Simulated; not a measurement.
# Pt25Se50: results and run times by method

The system is a slab of composition Pt25Se50. A run at the HSE06 level (75 atoms, 1×1×1 k mesh) took 6.0 min, on one NVIDIA GB300 GPU and 8 threads of an Arm Neoverse V2.

Cell: 75 atoms, edges of 18.501, 18.501 and 18.000 Å, angles of 90°, 90° and 120°. Single points with forces, populations and analysis of states, computed with an electronic-structure code. Settings: a 1×1×1 k mesh; no spin polarisation. Each run used one NVIDIA GB300 GPU and 8 threads of an Arm Neoverse V2.
- PBEsol (plane waves to 420 eV with PAW; also stress): 15 s; gap 1.45 eV, largest force 0.014 eV/Å
- r²SCAN (plane waves to 500 eV with PAW): 25 s; gap 1.72 eV, largest force 0.295 eV/Å
- HSE06 (plane waves to 420 eV with PAW): 6.0 min; gap 2.07 eV, largest force 0.032 eV/Å

No ratio to PBEsol is drawn for r²SCAN or HSE06, since the runs differ in settings. From PBEsol to HSE06 the gap goes from 1.45 to 2.07 eV.

Times are wall-clock times, each measured once on a host shared with other jobs, which makes it rough. Other jobs may have used the GPU too. The times of the program are those of a development build of December 2026. Gaps lie between the cell's highest filled and lowest empty level on the k mesh. The results hold for the settings shown, and need not be converged.
